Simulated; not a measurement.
# Timings for CH7OSi2: LDA, CCSD(T) and more

CH7OSi2 (SMILES CO[SiH][SiH3]) has 11 atoms, and is taken here as neutral and with spin multiplicity 2. A run at the CCSD(T)/def2-TZVPP level (244 basis functions) finished in 7.0 s, on one NVIDIA H100 GPU and 2 threads of an AMD EPYC 7R13 (Zen 3). Every run below took under a minute.

Neighbour distances include: Si–Si 2.34 Å, Si–O 1.65 Å, C–O 1.41 Å, Si–H 1.49 to 1.50 Å. Single points, computed with an electronic-structure code. Settings: unrestricted.

| Method | Basis | Energy (hartree) | Correlation energy (hartree) | Dipole (D) | Wall time | Hardware | Notes |
| --- | --- | --- | --- | --- | --- | --- | --- |
| LDA | def2-TZVPP (244 functions) | −693.28752 | – | – | 2.2 s | 2 threads, AMD EPYC 7R13 (Zen 3) |  |
| revPBE-D4 | def2-TZVPP (244 functions) | −696.42999 | – | – | 4.1 s | 2 threads, AMD EPYC 7R13 (Zen 3) |  |
| B97M-V | def2-TZVPP (244 functions) | −696.39247 | – | – | 16 s | 2 threads, AMD EPYC 7R13 (Zen 3) |  |
| r²SCAN-D4 | def2-TZVPP (244 functions) | −696.44986 | – | 1.31 | 9.0 s | 2 threads, AMD EPYC 7R13 (Zen 3) | also forces |
| HF | cc-pVDZ (99 functions) | −695.79757 | – | 1.33 | 3.9 s | 2 threads, AMD EPYC 7R13 (Zen 3) | scalar-relativistic; also forces |
| HSE06-D4 | def2-TZVPP (244 functions) | −696.17347 | – | – | 7.5 s | 2 threads, AMD EPYC 7R13 (Zen 3) |  |
| PBE0-D4 | def2-TZVPP (244 functions) | −696.19345 | – | – | 7.0 s | 2 threads, AMD EPYC 7R13 (Zen 3) |  |
| r²SCANh-D4 | def2-TZVPP (244 functions) | −696.44082 | – | – | 12 s | 2 threads, AMD EPYC 7R13 (Zen 3) |  |
| B2PLYP | def2-TZVPP (244 functions) | −696.22977 | – | – | 9.0 s | 2 threads, AMD EPYC 7R13 (Zen 3) | 12 frozen orbitals |
| MP2 | cc-pV(Q+d)Z (448 functions) | −695.43794 | −0.68835 | – | 4.7 s | 1 × NVIDIA H100 + 2 threads, AMD EPYC 7R13 (Zen 3) | 12 frozen orbitals |
| RPA@PBE | def2-TZVPP (244 functions) | −695.80707 | −1.13965 | – | 9.0 s | 2 threads, AMD EPYC 7R13 (Zen 3) | 12 frozen orbitals |
| CCSD(T) | def2-TZVPP (244 functions) | −695.44759 | −0.71972 | – | 7.0 s | 1 × NVIDIA H100 + 2 threads, AMD EPYC 7R13 (Zen 3) | 12 frozen orbitals |

No ratio to LDA/def2-TZVPP is drawn for the higher levels, because of different hardware or settings or searches for a lower state.

The CCSD(T)/def2-TZVPP run was launched with `dft run in.yaml --threads 2 --pin off --events-out ev --progress --plain --max-ram 22528MiB --backend cuda --devices 0, --max-vram 18GiB`.

Each time is the wall time of a single run on a host shared with other jobs, which makes it rough. Other jobs may have used the GPU too. The times of the program are those of a development build of December 2026. Unless noted, its times include a search for a lower state from other starts. The results hold for the settings shown, and need not be converged.
